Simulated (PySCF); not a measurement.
C14H12O2 at 2 levels of theory: results, times and hardware

C14H12O2 (SMILES C=Cc1ccc2cc(OC(C)=O)ccc2c1) has 28 atoms, and is taken here as neutral and with spin multiplicity 1. An NMR calculation at the PBE0/6-31G* level (248 basis functions) needed 1.8 min in PySCF, on 1 thread of an Arm Neoverse V1. Every run below took under five minutes.

Neighbour distances: C–O 1.20 to 1.39 Å, C–C 1.33 to 1.51 Å, C–H 1.08 to 1.09 Å. NMR calculation, run with PySCF 2.14.0 (with in-house routines). Settings: 6-31G* (248 functions); density fitting. PBE0 took 1.8 min on 1 thread of an Arm Neoverse V1. Result: mean C shielding 77.4 ppm, mean H shielding 26.41 ppm, HOMO–LUMO gap 4.65 eV.

Neighbour distances: C–O 1.20 to 1.39 Å, C–C 1.33 to 1.51 Å, C–H 1.08 to 1.09 Å. Single point, run with PySCF 2.14.0 (with in-house routines). Settings: 6-31G* (248 functions); density fitting. OLYP took 85 s on 1 thread of an Arm Neoverse V1. Result: energy −690.91250 hartree, HOMO–LUMO gap 3.16 eV, dipole 1.60 D.

Each time is the wall time of a single run on a host shared with other jobs, which makes it rough. The results hold for the settings shown, and need not be converged.
